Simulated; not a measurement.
# How long does CCSDT(Q) take for SiNF?

SiNF has 3 atoms, and is taken here with a charge of +1 and with spin multiplicity 2. A run at the CCSDT(Q)/cc-pVDZ level (46 basis functions) took 53 s, on 1 thread of an Arm Neoverse V1. Every run below took under a minute.

Neighbour distances: Si–F 1.58 Å, Si–N 1.56 Å. Single points, computed with an electronic-structure code. Each one ran with 1 thread of an Arm Neoverse V1.

| Method | Basis | Energy (hartree) | Correlation energy (hartree) | Wall time | Notes |
| --- | --- | --- | --- | --- | --- |
| PBE | cc-pVDZ (46 functions) | −443.32017 | – | 1.4 s | unrestricted |
| r²SCAN | cc-pVDZ (46 functions) | −443.52084 | – | 3.9 s | unrestricted; also forces |
| HF | cc-pVDZ (46 functions) | −442.37895 | – | 1.6 s | unrestricted |
| B3LYP | cc-pVDZ (46 functions) | −443.63062 | – | 1.4 s | unrestricted |
| r²SCAN0 | cc-pVDZ (46 functions) | −443.48526 | – | 4.3 s | unrestricted |
| r²SCANh | cc-pVDZ (46 functions) | −443.50621 | – | 3.3 s | unrestricted |
| B2PLYP | cc-pVDZ (46 functions) | −443.37875 | – | 2.6 s | 7 frozen orbitals; unrestricted |
| RPA@PBE | cc-pVDZ (46 functions) | −442.97332 | −0.63647 | 2.7 s | 7 frozen orbitals; unrestricted |
| FIC-NEVPT4(SD)(5,7) | 6-31G (31 functions) | −442.52519 | – | 4.5 s | frozen core; restricted open-shell |
| CCSD(T) | cc-pVDZ (46 functions) | −442.80940 | −0.43537 | 7.0 s | 7 frozen orbitals; restricted open-shell; also forces |
| CCSD(T) | def2-mTZVP (60 functions) | −442.88898 | −0.44915 | 7.5 s | 7 frozen orbitals; restricted open-shell |
| CCSDT(Q) | cc-pVDZ (46 functions) | −442.81315 | −0.43420 | 53 s | 7 frozen orbitals; unrestricted |

No ratio to PBE/cc-pVDZ is drawn for the higher levels, because of different settings or searches for a lower state. ⟨S²⟩ of the unrestricted determinant reaches 0.95, against 0.75 for a pure spin state. The T1 diagnostic reaches 0.047, so coupled cluster is less dependable here than usual.

Another geometry was used too. Neighbour distances: Si–F 1.59 Å, Si–N 1.67 Å. Single points, run with an electronic-structure code. Settings: cc-pVDZ (46 functions); unrestricted. Hardware for each run: 1 thread of an Arm Neoverse V1.

| Method | Energy (hartree) | Correlation energy (hartree) | Wall time | Notes |
| --- | --- | --- | --- | --- |
| PBE | −443.31420 | – | 16 s |  |
| MP2 | −442.76909 | −0.33658 | 3.1 s | 7 frozen orbitals; also forces |

No ratio is drawn from the two times, since the runs differ in settings. ⟨S²⟩ of the unrestricted determinant reaches 1.70, against 0.75 for a pure spin state.

The CCSDT(Q)/cc-pVDZ run was launched with `dft run in.yaml --threads 1 --pin off --events-out ev --progress --plain --max-ram 2393MiB`.

Each time is the wall time of a single run on a shared host, where other jobs can slow it. The times of the program are those of a development build of December 2026. Unless noted, its times include a search for a lower state from other starts. The results hold for the settings shown, and need not be converged.
